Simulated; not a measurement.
# Timings for C2H7InO: PBE, CCSD(T) and more

C2H7InO has 11 atoms, and is taken here with a charge of +1 and with spin multiplicity 2. A run at the CCSD(T)/def2-SVP level (103 basis functions) needed 6.8 min, on 1 thread of an Arm Neoverse V2. Every run below took under ten minutes.

Neighbour distances: In–O 2.01 Å, In–C 2.14 to 2.15 Å, O–H 0.96 Å, C–H 1.09 Å. Single points, run with an electronic-structure code. Settings: def2-SVP (103 functions); unrestricted; core potential. Hardware for each run: 1 thread of an Arm Neoverse V2.

| Method | Energy (hartree) | Correlation energy (hartree) | Wall time | Notes |
| --- | --- | --- | --- | --- |
| BLYP | −345.21697 | – | 28 s |  |
| PBE | −345.13079 | – | 34 s |  |
| r²SCAN | −345.30447 | – | 52 s |  |
| HF | −343.44647 | – | 20 s |  |
| MP2 | −343.96491 | −0.51845 | 18 s | 7 frozen orbitals |
| CCSD(T) | −344.03319 | −0.58673 | 6.8 min | 7 frozen orbitals |

No ratio to PBE is drawn for r²SCAN, MP2 or CCSD(T), because of different settings or searches for a lower state. MP2 gives 88 % of the correlation energy of CCSD(T).

Another geometry was used too. Neighbour distances: In–O 2.04 Å, In–C 2.17 to 2.18 Å, O–H 0.98 Å, C–H 1.11 Å. Single points, run with an electronic-structure code. Settings: def2-TZVP (185 functions); unrestricted; no search from other starts; core potential; started from an earlier run. Each run used 4 threads of an Arm Neoverse V2.

| Method | Energy (hartree) | Wall time |
| --- | --- | --- |
| PBE-D4 | −345.33596 | 3.2 s |
| PBE0-D4 | −345.33472 | 7.5 s |

No ratio is drawn from the two times, because of a start from an earlier run.

The CCSD(T)/def2-SVP run was launched with `dft run run.yaml --threads 1 --pin off --max-ram 2610MiB --events-out events.jsonl --progress --plain --runs-dir runs`.

Times are wall-clock times, each measured once on a host shared with other jobs, which makes it rough. The program was a development build of December 2026, and later builds may differ in speed. Unless noted, its times include a search for a lower state from other starts. Results belong to these settings; their convergence is not shown here.
